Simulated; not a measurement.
The cost of calculations on GeHSeF3

GeHSeF3 (SMILES [F][Ge]([F])([F])[SeH]) has 6 atoms, and is taken here as neutral and with spin multiplicity 3, which need not be its ground state. A run at the ωB97/ANO-RCC-VTZP level (190 basis functions) took 19 s, on 4 threads of an Arm Neoverse V2. Every run below took under a minute.

Neighbour distances: Ge–Se 2.30 Å, Ge–F 1.71 Å, Se–H 1.47 Å. Single point with forces, computed with an electronic-structure code. Settings: ANO-RCC-VTZP (190 functions); unrestricted; no search from other starts. ωB97 took 19 s on 4 threads of an Arm Neoverse V2. Result: energy −4829.58713 hartree, dipole 5.61 D.

Another geometry was used too. Neighbour distances: Ge–Se 2.31 Å, Ge–F 1.73 to 1.74 Å, Se–H 1.45 Å. Single point, run with an electronic-structure code. Settings: def2-SVP (111 functions); unrestricted; no search from other starts. r²SCAN-D4 took 5.1 s on 2 threads of an Arm Neoverse V1. Result: energy −4777.72777 hartree.

The ωB97/ANO-RCC-VTZP run was launched with:
    dft run in.yaml --threads 4 --pin off --events-out ev --progress --plain --max-ram 10444MiB

Times are wall-clock times, each measured once on a host shared with other jobs, which makes it rough. The program was a development build of December 2026, and later builds may differ in speed. The results hold for the settings shown, and need not be converged.
